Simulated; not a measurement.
# C4H10GeO at 11 levels of theory: results, times and hardware

C4H10GeO (SMILES CC(C)(C)[O][GeH]) has 16 atoms, and is taken here as neutral and with spin multiplicity 1. A run at the CCSD(T)/def2-SVP level (152 basis functions) needed 14 s, on 4 threads of an Intel Xeon 6975P-C (Granite Rapids).

Neighbour distances include: Ge–O 1.77 Å, C–O 1.43 Å, C–C 1.52 Å, Ge–H 1.62 Å. Single points, run with an electronic-structure code. Each run used 4 threads of an Intel Xeon 6975P-C (Granite Rapids).

| Method | Basis | Energy (hartree) | Correlation energy (hartree) | HOMO–LUMO gap (eV) | Dipole (D) | Wall time | Notes |
| --- | --- | --- | --- | --- | --- | --- | --- |
| BLYP-D4 | def2-TZVPP (343 functions) | −2310.74656 | – | 2.72 | – | 3.7 s |  |
| revPBE-D4 | def2-TZVPP (343 functions) | −2310.56997 | – | 2.78 | – | 3.4 s |  |
| B97M-V | def2-TZVPP (343 functions) | −2310.35997 | – | 3.11 | – | 9.5 s |  |
| r²SCAN-D4 | def2-TZVPP (343 functions) | −2310.61913 | – | 3.05 | 1.23 | 6.0 s | also forces |
| HSE06-D4 | def2-TZVPP (343 functions) | −2310.21935 | – | 3.84 | – | 4.6 s |  |
| LC-ωPBE | def2-TZVPP (343 functions) | −2310.34185 | – | 9.39 | – | 3.4 s |  |
| PBE0-D4 | def2-TZVPP (343 functions) | −2310.23327 | – | 4.61 | – | 11 s |  |
| B2PLYP | def2-TZVPP (343 functions) | −2310.19351 | – | – | – | 9.0 s | 14 frozen orbitals |
| MP2 | def2-TZVPP (343 functions) | −2308.78950 | −1.17926 | – | – | 7.0 s | 14 frozen orbitals |
| RPA@PBE | def2-TZVPP (343 functions) | −2309.45095 | −1.92366 | – | – | 9.0 s | 14 frozen orbitals |
| CCSD(T) | def2-SVP (152 functions) | −2308.15405 | −1.07240 | – | – | 14 s | 14 frozen orbitals |

With matching settings and hardware, B2PLYP/def2-TZVPP took about 2.5 times as long as BLYP-D4/def2-TZVPP, MP2/def2-TZVPP about 1.9 times and RPA@PBE/def2-TZVPP about 2.5 times. No ratio to BLYP-D4/def2-TZVPP is drawn for r²SCAN-D4/def2-TZVPP or CCSD(T)/def2-SVP, since the runs differ in settings.

The CCSD(T)/def2-SVP run was launched with `dft run in.yaml --threads 4 --pin off --events-out ev --progress --plain --max-ram 11315MiB`.

Times are wall-clock times, each measured once on a host shared with other jobs, which makes it rough. The program was a development build of December 2026, and later builds may differ in speed. Unless noted, its times include a search for a lower state from other starts. Results belong to these settings; their convergence is not shown here.
